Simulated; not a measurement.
# Timings for Mo3O6: PBE, PBE0 and more

Mo3O6 has 9 atoms, and is taken here as neutral and with spin multiplicity 3, which need not be its ground state. A run at the PBE0-D4/def2-TZVP level (306 basis functions) finished in 60 s, on 4 threads of an Arm Neoverse V2.

Neighbour distances: Mo–Mo 2.68 to 3.29 Å, Mo–O 1.67 to 1.94 Å. Single points, run with an electronic-structure code. Settings: def2-TZVP (306 functions); unrestricted; no search from other starts; core potential. Each one ran with 4 threads of an Arm Neoverse V2.
- PBE-D4 (started from an earlier run): 11 s; energy −656.21585 hartree
- r²SCAN-D4 (started from an earlier run): 27 s; energy −656.43841 hartree
- PBE0-D4: 60 s; energy −655.97396 hartree

No ratio to PBE-D4 is drawn for r²SCAN-D4 or PBE0-D4, because of different settings or a start from an earlier run.

The PBE0-D4 run was launched with `dft run in.yaml --threads 4 --pin off --events-out ev --progress --plain --max-ram 6963MiB`.

Each time is the wall time of a single run on a host shared with other jobs, which makes it rough. The program was a development build of December 2026, and later builds may differ in speed. Results belong to these settings; their convergence is not shown here.
